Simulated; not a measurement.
The cost of calculations on CHBrSi2

CHBrSi2 has 5 atoms, and is taken here as neutral and with spin multiplicity 1. A run at the r²SCAN-D4/def2-SVP level (87 basis functions) finished in 2.7 s, on 2 threads of an Intel Xeon at 2.5 GHz (Skylake/Cascade Lake). Every run below took under ten seconds.

Neighbour distances: Si–Br 2.46 Å, Si–C 1.79 to 1.84 Å, C–H 1.09 Å. Single points, run with an electronic-structure code. Each one ran with 2 threads of an Intel Xeon at 2.5 GHz (Skylake/Cascade Lake).

Method     Basis                    Energy (hartree)  Wall time  Notes
r²SCAN-D4  def2-SVP (87 functions)  −3191.19242       2.7 s      no search from other starts
HF         STO-3G (42 functions)    −3153.76884       0.53 s

No ratio is drawn from the two times, since the runs differ in settings.

The r²SCAN-D4/def2-SVP run was launched with:
    dft run input.yaml --threads 2 --pin off --max-ram 4350MiB --events-out events.jsonl --progress --plain --runs-dir runs

Each time is the wall time of a single run on a shared host, where other jobs can slow it. The times of the program are those of a development build of December 2026. Unless noted, its times include a search for a lower state from other starts. The results hold for the settings shown, and need not be converged.
